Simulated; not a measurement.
# Timings for NbS2F: PBE and r²SCAN

The system is a crystal of composition NbS2F. A run at the r²SCAN level (4 atoms, 8×8×6 k mesh) took 66 s, on 1 thread of an Arm Neoverse V1. Every run below took under five minutes.

Cell: 4 atoms, space group Cm, edges of 6.621, 6.621 and 6.140 Å, angles of 116.9°, 116.9° and 33.6°, 32.85 Å³ per atom. Single points, run with an electronic-structure code. Settings: an 8×8×6 k mesh; no spin polarisation. Hardware for each run: 1 thread of an Arm Neoverse V1.
- PBE (plane waves to 420 eV with PAW; started from an earlier run; also bands on a path): 54 s; gap 1.83 eV
- r²SCAN (plane waves to 500 eV with PAW; also forces and stress): 66 s; gap 2.06 eV, pressure −1.0 GPa, largest force 0.326 eV/Å

No ratio is drawn from the two times, since the runs differ in settings.

The r²SCAN run was launched with `dft run input.yaml --threads 1 --pin off --max-ram 2560MiB --backend cpu --events-out ev --progress --plain --runs-dir out`.

Each time is the wall time of a single run on a shared host, where other jobs can slow it. The program was a development build of December 2026, and later builds may differ in speed. Gaps are read on the k mesh, which can miss the band edges. The results hold for the settings shown, and need not be converged.
